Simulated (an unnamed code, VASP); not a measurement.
# What r²SCAN cost for NbP

The system is a crystal of composition NbP. A relaxation of cell and atoms at the r²SCAN+rVV10 level (4 atoms, 8×8×6 k mesh) took 42 min in VASP, on one NVIDIA H100 GPU and 1 MPI rank on an AMD EPYC 7R13 (Zen 3).

Starting cell: 4 atoms, space group Cmcm, edges of 4.705, 4.705 and 4.261 Å, angles of 90°, 90° and 140.7°, 14.92 Å³ per atom. Relaxation of cell and atoms, computed with VASP 6.6.1. Settings: plane waves to 600 eV with PAW (Nb_sv, P); an 8×8×6 k mesh; no spin polarisation. r²SCAN+rVV10 took 42 min on one NVIDIA H100 GPU and 1 MPI rank on an AMD EPYC 7R13 (Zen 3). Result: relaxed volume 15.33 Å³/atom, no gap.

The time of r²SCAN+rVV10 includes a first step with PBE, which took 2.7 min.

Starting cell: 16 atoms, space group P1, edges of 9.515, 4.735 and 8.532 Å, angles of 90.6°, 89° and 140.5°, 15.27 Å³ per atom. Relaxation of cell and atoms, run with the unnamed code. Settings: plane waves to 420 eV with PAW; a 4×6×2 k mesh; no spin polarisation; PBEsol. Result: relaxed volume 14.93 Å³/atom, no gap.

Each step of the r²SCAN+rVV10 run was launched with `mpirun -np 1 vasp_std > vasp.out`.

Each time is the wall time of a single run on a shared host, where other jobs can slow it. Other jobs may have used the GPU too. The unnamed code was a development build of December 2026. The results hold for the settings shown, and need not be converged.
